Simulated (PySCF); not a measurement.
# C3H6ClNOSi2 at 2 levels of theory: results, times and hardware

C3H6ClNOSi2 (SMILES [SiH3]c1noc(Cl)c1[SiH3]) has 14 atoms, and is taken here as neutral and with spin multiplicity 1. An NMR calculation at the CAM-B3LYP/pcSseg-1 level (187 basis functions) needed 38 s in PySCF, on 1 thread of an Intel Xeon at 2.8 GHz. Every run below took under a minute.

Neighbour distances include: C–Cl 1.69 Å, Si–C 1.87 to 1.88 Å, N–O 1.36 Å, C–O 1.34 Å. NMR calculation with field gradients, computed with PySCF 2.14.0 (with in-house routines). Settings: pcSseg-1 (187 functions); density fitting; continuum solvent, tetrahydrofuran. CAM-B3LYP took 38 s on 1 thread of an Intel Xeon at 2.8 GHz. Result: mean C shielding 28.6 ppm, mean H shielding 27.34 ppm, HOMO–LUMO gap 9.14 eV.

Another geometry was used too. Neighbour distances include: C–Cl 1.69 Å, Si–C 1.87 Å, N–O 1.37 Å, C–O 1.32 Å. NMR calculation, computed with PySCF 2.14.0 (with in-house routines). Settings: pcSseg-1 (187 functions); density fitting; continuum solvent, water. revPBE took 20 s on 1 thread of an Intel Xeon at 2.8 GHz. Result: mean C shielding 34.7 ppm, mean H shielding 27.40 ppm, HOMO–LUMO gap 4.66 eV.

Each time is the wall time of a single run on a host shared with other jobs, which makes it rough. The results hold for the settings shown, and need not be converged.
